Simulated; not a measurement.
# Timings for CH3Cl3Si: HF and r²SCAN

CH3Cl3Si (SMILES C=[Si](Cl)Cl.Cl) has 8 atoms, and is taken here as neutral and with spin multiplicity 1. A run at the r²SCAN-D4/def2-SVP level (101 basis functions) finished in 0.74 s, on 2 threads of an AMD EPYC 9R45 (Zen 5). Every run below took under ten seconds.

Neighbour distances: Si–Cl 2.00 to 2.01 Å, Si–C 1.75 Å, Cl–H 1.28 Å, C–H 1.07 Å. No bond of normal length joins CH2Cl2Si and HCl, which come within 3.45 Å. Single points, run with an electronic-structure code. Hardware for each run: 2 threads of an AMD EPYC 9R45 (Zen 5).
- r²SCAN-D4 (def2-SVP, 101 functions; no search from other starts): 0.74 s; energy −1709.35307 hartree
- HF (STO-3G, 44 functions): 0.12 s; energy −1688.46077 hartree

No cost ratio is given, since the runs differ in settings.

The r²SCAN-D4/def2-SVP run was launched with `dft run input.yaml --threads 2 --pin off --max-ram 4350MiB --events-out events.jsonl --progress --plain --runs-dir runs`.

Times are wall-clock times, each measured once on a host shared with other jobs, which makes it rough. The times of the program are those of a development build of December 2026. Unless noted, its times include a search for a lower state from other starts. Results belong to these settings; their convergence is not shown here.
